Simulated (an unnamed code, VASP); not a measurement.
# NaNbCl6: results and run times by method

The system is a periodic cell of composition NaNbCl6. A relaxation of cell and atoms at the r²SCAN+rVV10 level (8 atoms, 4×6×4 k mesh) finished in 1.7 min in the unnamed code, on 4 threads of an Arm Neoverse V1.

Starting cell: 8 atoms, edges of 6.411, 6.416 and 6.940 Å, angles of 62.4°, 90° and 60°, 26.12 Å³ per atom. Relaxation of cell and atoms, run with the unnamed code. Settings: plane waves to 500 eV with PAW; a 4×6×4 k mesh; no spin polarisation. r²SCAN+rVV10 took 1.7 min on 4 threads of an Arm Neoverse V1. Result: relaxed volume 25.16 Å³/atom, gap 2.53 eV.

The cell is the same as at the start above. Single point with forces and stress, run with VASP 6.6.1. Settings: plane waves to 500 eV with PAW (Cl, Na_pv, Nb_sv); a 4×4×4 k mesh; no spin polarisation; PBEsol, with 1 MPI rank on an Intel Xeon Platinum 8488C (Sapphire Rapids). Result: gap 2.29 eV, pressure −0.1 GPa, largest force 0.030 eV/Å.

The r²SCAN+rVV10 run was launched with `dft run input.yaml --threads 4 --pin off --max-ram 4608MiB --backend cpu --events-out ev --progress --plain --runs-dir out`.

Each time is the wall time of a single run on a shared host, where other jobs can slow it. The times of the unnamed code are those of a development build of December 2026. Gaps are read on the k mesh, which can miss the band edges. Results belong to these settings; their convergence is not shown here.
